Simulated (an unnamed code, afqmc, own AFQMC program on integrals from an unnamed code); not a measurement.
# SiNH2 at 14 levels of theory: results, times and hardware

SiNH2 has 4 atoms, and is taken here with a charge of +1 and with spin multiplicity 3, which need not be its ground state. A run at the CCSD(T)/def2-QZVPP level (187 basis functions) finished in 21 s in the unnamed code, on 4 threads of an Arm Neoverse V2.

Neighbour distances: Si–N 1.85 Å, Si–H 1.47 Å. Single points, computed with the unnamed code.

| Method | Basis | Energy (hartree) | Correlation energy (hartree) | Wall time | Hardware | Notes |
| --- | --- | --- | --- | --- | --- | --- |
| PBE | 6-31G (26 functions) | −344.68705 | – | 0.82 s | 1 thread, AMD EPYC 7R13 (Zen 3) | unrestricted |
| r²SCAN | 6-31G (26 functions) | −344.84356 | – | 2.0 s | 1 thread, AMD EPYC 7R13 (Zen 3) | unrestricted |
| HF | 6-31G (26 functions) | −344.07097 | – | 0.33 s | 1 thread, AMD EPYC 7R13 (Zen 3) | unrestricted |
| B3LYP | 6-31G (26 functions) | −344.92419 | – | 0.64 s | 1 thread, AMD EPYC 7R13 (Zen 3) | unrestricted |
| PBE0 | 6-31G (26 functions) | −344.71363 | – | 0.67 s | 1 thread, AMD EPYC 7R13 (Zen 3) | unrestricted |
| ωB97M-V | 6-31G (26 functions) | −344.86089 | – | 2.4 s | 1 thread, AMD EPYC 7R13 (Zen 3) | unrestricted |
| B2PLYP | 6-31G (26 functions) | −344.69535 | – | 0.88 s | 1 thread, AMD EPYC 7R13 (Zen 3) | 6 frozen orbitals; unrestricted |
| RPA@PBE | 6-31G (26 functions) | −344.27400 | −0.22897 | 1.3 s | 1 thread, AMD EPYC 7R13 (Zen 3) | 6 frozen orbitals; unrestricted |
| CCSD(T) | 6-31G (26 functions) | −344.19669 | −0.12571 | 0.97 s | 1 thread, AMD EPYC 7R13 (Zen 3) | 6 frozen orbitals; unrestricted |
| CCSD(T) | def2-QZVPP (187 functions) | −344.47289 | −0.27546 | 21 s | 4 threads, Arm Neoverse V2 | 6 frozen orbitals; unrestricted |
| CCSDT(Q) | 6-31G (26 functions) | −344.19785 | −0.12687 | 3.8 s | 1 thread, AMD EPYC 7R13 (Zen 3) | 6 frozen orbitals; unrestricted |
| CCSDTQ | 6-31G (26 functions) | −344.19786 | −0.12688 | 44 s | 1 × NVIDIA H100 + 2 threads, AMD EPYC 7R13 (Zen 3) | 6 frozen orbitals; unrestricted |
| full CI | 6-31G (26 functions) | −344.19783 | – | 51 s | 1 × NVIDIA H100 + 2 threads, AMD EPYC 7R13 (Zen 3) | 6 frozen orbitals; restricted open-shell |

No ratio to PBE/6-31G is drawn for the higher levels, because of different hardware or settings or searches for a lower state. CCSDTQ/6-31G lies 1.17 millihartree below CCSD(T)/6-31G.

The geometry is the same as above. Single point, computed with afqmc (an in-house AFQMC program). Settings: cc-pVDZ (42 functions); unrestricted; 10 correlated electrons; integrals made beforehand. AFQMC/CISD (phaseless, with the CISD trial state; statistical error 0.43 millihartree) result: energy −344.37122 hartree.

Another geometry was used too. Neighbour distances: Si–N 1.64 Å, Si–H 1.48 Å. Single points, computed with the unnamed code.

| Method | Basis | Energy (hartree) | Wall time | Hardware | Notes |
| --- | --- | --- | --- | --- | --- |
| PBE | cc-pVTZ (92 functions) | −344.76713 | 2.0 s | 1 × NVIDIA H100 + 2 threads, AMD EPYC 7R13 (Zen 3) | unrestricted |
| SC-NEVPT2(4,4) | 6-31G (26 functions) | −344.14121 | 1.8 s | 1 thread, Arm Neoverse V1 | restricted open-shell; also forces |

No ratio is drawn from the two times, since the runs differ in hardware and settings.

The CCSD(T)/def2-QZVPP run was launched with `dft run in.yaml --threads 4 --pin off --events-out ev --progress --plain --max-ram 9574MiB`.

Each time is the wall time of a single run on a host shared with other jobs, which makes it rough. Other jobs may have used the GPU too. The unnamed code was a development build of December 2026, and later builds may differ in speed. Unless noted, its times include a search for a lower state from other starts. The results hold for the settings shown, and need not be converged.
